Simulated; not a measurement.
# Timings for CH4AlF2Sn: PBE0, CCSD(T) and more

CH4AlF2Sn has 9 atoms, and is taken here with a charge of +1 and with spin multiplicity 1. A run at the CCSD(T)/def2-SVP level (106 basis functions) took 13 s, on 2 threads of an Intel Xeon Platinum 8375C (Ice Lake). Every run below took under a minute.

Neighbour distances include: Al–Sn 3.21 Å, Sn–F 2.09 Å, Al–F 1.95 Å, Al–C 1.93 Å. Single points, computed with an electronic-structure code. Settings: core potential. Each run used 2 threads of an Intel Xeon Platinum 8375C (Ice Lake).

| Method | Basis | Energy (hartree) | Correlation energy (hartree) | HOMO–LUMO gap (eV) | Wall time | Notes |
| --- | --- | --- | --- | --- | --- | --- |
| PBE0 | def2-TZVPD (252 functions) | −696.58602 | – | 3.28 | 9.9 s | also forces |
| MP2 | def2-TZVPP (241 functions) | −695.42647 | −1.05173 | – | 7.8 s | 12 frozen orbitals |
| CCSD(T) | def2-SVP (106 functions) | −694.70883 | −0.71650 | – | 13 s | 12 frozen orbitals |

No ratio to PBE0/def2-TZVPD is drawn for MP2/def2-TZVPP or CCSD(T)/def2-SVP, since the runs differ in settings.

The CCSD(T)/def2-SVP run was launched with `dft run input.yaml --threads 2 --pin off --max-ram 4350MiB --events-out events.jsonl --progress --plain --runs-dir runs`.

Each time is the wall time of a single run on a host shared with other jobs, which makes it rough. The program was a development build of December 2026, and later builds may differ in speed. Unless noted, its times include a search for a lower state from other starts. Results belong to these settings; their convergence is not shown here.
